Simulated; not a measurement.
# What PBEsol and r²SCAN cost for ScPS4

The system is a crystal of composition ScPS4. A relaxation of cell and atoms at the r²SCAN+rVV10 level (6 atoms, 6×6×6 k mesh) finished in 2.3 min, on 2 threads of an Arm Neoverse V1. Every run below took under five minutes.

Starting cell: 6 atoms, space group I-4, edges of 5.618 Å, angles of 116°, 116° and 97.1°, 21.98 Å³ per atom. Relaxation of cell and atoms, run with an electronic-structure code. Further output: fields on a grid. Settings: plane waves to 500 eV with PAW; a 6×6×6 k mesh; no spin polarisation. r²SCAN+rVV10 took 2.3 min on 2 threads of an Arm Neoverse V1. Result: relaxed volume 23.13 Å³/atom, gap 1.89 eV.

Starting cell: 6 atoms, space group P1, edges of 5.595, 5.645 and 5.644 Å, angles of 116.1°, 115.9° and 97.9°, 21.90 Å³ per atom. Relaxation of cell and atoms, run with an electronic-structure code. Settings: plane waves to 420 eV with PAW; a 4×4×4 k mesh; no spin polarisation. PBEsol took 2.0 min on 2 threads of an Arm Neoverse V1. Result: relaxed volume 21.74 Å³/atom, gap 1.00 eV.

The r²SCAN+rVV10 run was launched with `dft run input.yaml --threads 2 --pin off --max-ram 2211MiB --backend cpu --events-out ev --progress --plain --runs-dir out`.

Times are wall-clock times, each measured once on a shared host, where other jobs can slow it. The program was a development build of December 2026, and later builds may differ in speed. Gaps are read on the k mesh, which can miss the band edges. Results belong to these settings; their convergence is not shown here.
